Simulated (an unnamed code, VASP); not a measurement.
# SrMgH4 at 2 levels of theory: results, times and hardware

The system is a crystal of composition SrMgH4. A relaxation of cell and atoms at the r²SCAN+rVV10 level (6 atoms, 4×6×6 k mesh) finished in 50 min in VASP, with 1 MPI rank on an AMD EPYC (Zen 5).

Starting cell: 6 atoms, space group P2/m, edges of 5.261, 3.695 and 4.128 Å, angles of 90°, 99.9° and 90°, 13.17 Å³ per atom. Relaxation of cell and atoms, run with VASP 6.6.1. Settings: plane waves to 660 eV with PAW (H, Mg, Sr_sv); a 4×6×6 k mesh; no spin polarisation. r²SCAN+rVV10 took 50 min with 1 MPI rank on an AMD EPYC (Zen 5). Result: relaxed volume 13.47 Å³/atom, gap 1.36 eV.

The time of r²SCAN+rVV10 includes a first relaxation with PBE, which took 5.5 min.

Starting cell: 6 atoms, edges of 3.618, 3.190 and 6.476 Å, angles of 89.9°, 109.7° and 90.3°, 11.72 Å³ per atom. Relaxation of cell and atoms, computed with the unnamed code. Further output: fields on a grid. Settings: plane waves to 420 eV with PAW; a 6×6×4 k mesh; no spin polarisation. PBEsol result: relaxed volume 11.41 Å³/atom, gap 0.25 eV.

Each step of the r²SCAN+rVV10 run was launched with `mpirun -np 1 vasp_std > vasp.out`.

Times are wall-clock times, each measured once on a host shared with other jobs, which makes it rough. The unnamed code was a development build of December 2026. Gaps are read on the k mesh, which can miss the band edges. The results hold for the settings shown, and need not be converged.
